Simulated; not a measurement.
# CH6SeSi2 at 2 levels of theory: results, times and hardware

CH6SeSi2 has 10 atoms, and is taken here with a charge of +1 and with spin multiplicity 2. A run at the revPBE0/6-31G level (74 basis functions) needed 2.7 s, on 4 threads of an AMD EPYC 7B13 (Zen 3). Every run below took under ten seconds.

Neighbour distances include: Si–Se 2.29 Å, Si–Si 2.76 Å, Si–C 1.88 Å, Si–H 1.49 Å. Single point with forces, computed with an electronic-structure code. Settings: cc-pVTZ (225 functions); unrestricted. revPBE-D3(BJ)-ATM took 6.5 s on 4 threads of an AMD EPYC 7B13 (Zen 3). Result: energy −3021.76146 hartree.

Another geometry was used too. Neighbour distances: Si–Se 2.32 to 2.35 Å, Si–C 1.89 to 1.90 Å, Si–H 1.44 to 1.58 Å, C–H 1.05 to 1.12 Å. The geometry need not be a minimum. Single point with forces, computed with an electronic-structure code. Settings: 6-31G (74 functions); unrestricted. revPBE0 took 2.7 s on 4 threads of an AMD EPYC 7B13 (Zen 3). Result: energy −3021.21002 hartree.

The revPBE0/6-31G run was launched with `dft run in.yaml --threads 4 --pin off --events-out ev --progress --plain --max-ram 10444MiB`.

Times are wall-clock times, each measured once on a shared host, where other jobs can slow it. The program was a development build of December 2026, and later builds may differ in speed. Unless noted, its times include a search for a lower state from other starts. Results belong to these settings; their convergence is not shown here.
